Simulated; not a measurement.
# C3H3NaZn at 2 levels of theory: results, times and hardware

C3H3NaZn has 8 atoms, and is taken here as neutral and with spin multiplicity 1. A run at the r²SCAN-D4/def2-SVP level (103 basis functions) finished in 4.8 s, on 2 threads of an Intel Xeon at 2.5 GHz (Skylake/Cascade Lake). Every run below took under ten seconds.

Neighbour distances include: Na–Zn 2.59 Å, Zn–C 2.34 Å, Na–C 2.21 to 2.78 Å, C–C 1.32 to 1.58 Å. Single points, computed with an electronic-structure code. Each one ran with 2 threads of an Intel Xeon at 2.5 GHz (Skylake/Cascade Lake).

| Method | Basis | Energy (hartree) | HOMO–LUMO gap (eV) | Wall time | Notes |
| --- | --- | --- | --- | --- | --- |
| r²SCAN-D4 | def2-SVP (103 functions) | −2057.17237 | 2.64 | 4.8 s | no search from other starts |
| HF | STO-3G (45 functions) | −2030.90041 | – | 3.9 s |  |

No ratio is drawn from the two times, since the runs differ in settings.

The r²SCAN-D4/def2-SVP run was launched with `dft run input.yaml --threads 2 --pin off --max-ram 4350MiB --events-out events.jsonl --progress --plain --runs-dir runs`.

Each time is the wall time of a single run on a host shared with other jobs, which makes it rough. The times of the program are those of a development build of December 2026. Unless noted, its times include a search for a lower state from other starts. The results hold for the settings shown, and need not be converged.
